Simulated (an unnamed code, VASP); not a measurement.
# Mg2HfSe4: results and run times by method

The system is a crystal of composition Mg2HfSe4. A relaxation of cell and atoms at the r²SCAN+rVV10 level (7 atoms, 6×6×6 k mesh) finished in 2.2 h in VASP, with 1 MPI rank on an Intel Xeon (Emerald Rapids).

Starting cell: 7 atoms, space group I-42m, edges of 7.045 Å, angles of 130.4°, 130.4° and 72.8°, 28.32 Å³ per atom. Relaxation of cell and atoms, computed with VASP 6.6.1. Settings: plane waves to 660 eV with PAW (Hf_pv, Mg, Se); a 6×6×6 k mesh; no spin polarisation. r²SCAN+rVV10 took 2.2 h with 1 MPI rank on an Intel Xeon (Emerald Rapids). Result: relaxed volume 28.40 Å³/atom, gap 2.86 eV.

The time of r²SCAN+rVV10 includes a first relaxation with PBE, which took 25 min.

Starting cell: 7 atoms, space group I-42m, edges of 6.717 Å, angles of 131.3°, 131.3° and 71.4°, 23.94 Å³ per atom. Relaxation of cell and atoms, run with the unnamed code. Further output: fields on a grid. Settings: plane waves to 420 eV with PAW; a 6×6×6 k mesh; no spin polarisation; PBEsol. Result: relaxed volume 28.32 Å³/atom, gap 2.40 eV.

Each step of the r²SCAN+rVV10 run was launched with `mpirun -np 1 vasp_std > vasp.out`.

Each time is the wall time of a single run on a host shared with other jobs, which makes it rough. The unnamed code was a development build of December 2026. Gaps are read on the k mesh, which can miss the band edges. The results hold for the settings shown, and need not be converged.
